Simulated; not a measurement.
# The cost of calculations on C2H9FSi3

C2H9FSi3 (SMILES C=C[SiH2][SiH2][SiH2]F) has 15 atoms, and is taken here as neutral and with spin multiplicity 1. A run at the CCSD(T)/def2-SVP level (141 basis functions) needed 49 s, on 2 threads of an Intel Xeon at 2.5 GHz (Skylake/Cascade Lake). Every run below took under a minute.

Neighbour distances include: Si–Si 2.36 Å, Si–F 1.65 Å, Si–C 1.88 Å, C–C 1.35 Å. Single points, computed with an electronic-structure code. Hardware for each run: 2 threads of an Intel Xeon at 2.5 GHz (Skylake/Cascade Lake).
- MP2 (def2-TZVPP, 345 functions; 18 frozen orbitals): 36 s; energy −1048.29772 hartree, correlation energy −0.94475 hartree
- CCSD(T) (def2-SVP, 141 functions; 18 frozen orbitals): 49 s; energy −1047.67920 hartree, correlation energy −0.85275 hartree

No cost ratio is given, since the runs differ in settings.

Another geometry was used too. Neighbour distances include: Si–Si 2.31 to 2.33 Å, Si–F 1.62 Å, Si–C 1.88 Å, C–C 1.32 Å. Single point, run with an electronic-structure code. Settings: def2-SVP (141 functions); no search from other starts. r²SCAN-D4 took 6.9 s on 2 threads of an Intel Xeon at 2.5 GHz (Skylake/Cascade Lake). Result: energy −1049.37904 hartree, HOMO–LUMO gap 5.33 eV.

The CCSD(T)/def2-SVP run was launched with `dft run input.yaml --threads 2 --pin off --max-ram 5220MiB --events-out events.jsonl --progress --plain --runs-dir runs`.

Each time is the wall time of a single run on a shared host, where other jobs can slow it. The program was a development build of December 2026, and later builds may differ in speed. Unless noted, its times include a search for a lower state from other starts. The results hold for the settings shown, and need not be converged.
